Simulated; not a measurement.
# SiF at 15 levels of theory: results, times and hardware

SiF has 2 atoms, and is taken here with a charge of +1 and with spin multiplicity 5, which need not be its ground state. A run at the CCSD(T)/def2-QZVPP level (127 basis functions) needed 9.5 s, on one NVIDIA H100 GPU and 2 threads of an AMD EPYC 7R13 (Zen 3).

Neighbour distances: Si–F 1.55 Å. Single points, computed with an electronic-structure code.

| Method | Basis | Energy (hartree) | Correlation energy (hartree) | Wall time | Hardware | Notes |
| --- | --- | --- | --- | --- | --- | --- |
| PBE | cc-pVDZ (32 functions) | −388.31853 | – | 1.5 s | 1 thread, Intel Xeon at 2.5 GHz | unrestricted |
| r²SCAN | cc-pVDZ (32 functions) | −388.51024 | – | 2.2 s | 1 thread, Intel Xeon at 2.5 GHz | unrestricted |
| HF | cc-pVDZ (32 functions) | −387.73735 | – | 1.1 s | 1 thread, Intel Xeon at 2.5 GHz | unrestricted |
| B3LYP | cc-pVDZ (32 functions) | −388.57659 | – | 1.5 s | 1 thread, Intel Xeon at 2.5 GHz | unrestricted |
| PBE0 | cc-pVDZ (32 functions) | −388.35732 | – | 1.6 s | 1 thread, Intel Xeon at 2.5 GHz | unrestricted |
| ωB97M-V | cc-pVDZ (32 functions) | −388.51631 | – | 5.0 s | 1 thread, Intel Xeon at 2.5 GHz | unrestricted |
| B2PLYP | cc-pVDZ (32 functions) | −388.37700 | – | 1.7 s | 1 thread, Intel Xeon at 2.5 GHz | 6 frozen orbitals; unrestricted |
| MP2 | def2-SVPD (47 functions) | −387.72633 | −0.16403 | 1.7 s | 1 thread, Intel Xeon at 2.5 GHz | 6 frozen orbitals; restricted open-shell |
| RPA@PBE | cc-pVDZ (32 functions) | −388.01725 | −0.29342 | 1.9 s | 1 thread, Intel Xeon at 2.5 GHz | 6 frozen orbitals; unrestricted |
| MRCISD+Q(4,6) | 6-31G* (34 functions) | −387.88278 | – | 11 s | 1 thread, Intel Xeon at 2.5 GHz | frozen core; restricted open-shell |
| CCSD(T) | cc-pVDZ (32 functions) | −387.91257 | −0.17522 | 2.9 s | 1 thread, Intel Xeon at 2.5 GHz | 6 frozen orbitals; unrestricted |
| CCSD(T) | def2-QZVPP (127 functions) | −388.07863 | −0.26207 | 9.5 s | 1 × NVIDIA H100 + 2 threads, AMD EPYC 7R13 (Zen 3) | 6 frozen orbitals; unrestricted |
| BCCD(T) | cc-pVDZ (32 functions) | −387.91258 | −0.17523 | 3.3 s | 1 thread, Intel Xeon at 2.5 GHz | 6 frozen orbitals; unrestricted |
| CCSDT(Q) | cc-pVDZ (32 functions) | −387.91294 | −0.17558 | 16 s | 1 thread, Intel Xeon at 2.5 GHz | 6 frozen orbitals; unrestricted |
| CCSDTQ | 6-31G (22 functions) | −387.77243 | −0.09051 | 88 s | 1 thread, Intel Xeon at 2.5 GHz | 6 frozen orbitals; unrestricted |
| full CI | 6-31G (22 functions) | −387.77239 | – | 66 s | 1 thread, Intel Xeon at 2.5 GHz | 6 frozen orbitals; restricted open-shell |

No ratio to PBE/cc-pVDZ is drawn for the higher levels, because of different hardware or settings or searches for a lower state. CCSDT(Q)/cc-pVDZ lies 0.37 millihartree below CCSD(T)/cc-pVDZ.

The CCSD(T)/def2-QZVPP run was launched with `dft run in.yaml --threads 2 --pin off --events-out ev --progress --plain --max-ram 24576MiB --backend cuda --devices 0, --max-vram 18GiB`.

Each time is the wall time of a single run on a host shared with other jobs, which makes it rough. Other jobs may have used the GPU too. The times of the program are those of a development build of December 2026. Unless noted, its times include a search for a lower state from other starts. The results hold for the settings shown, and need not be converged.
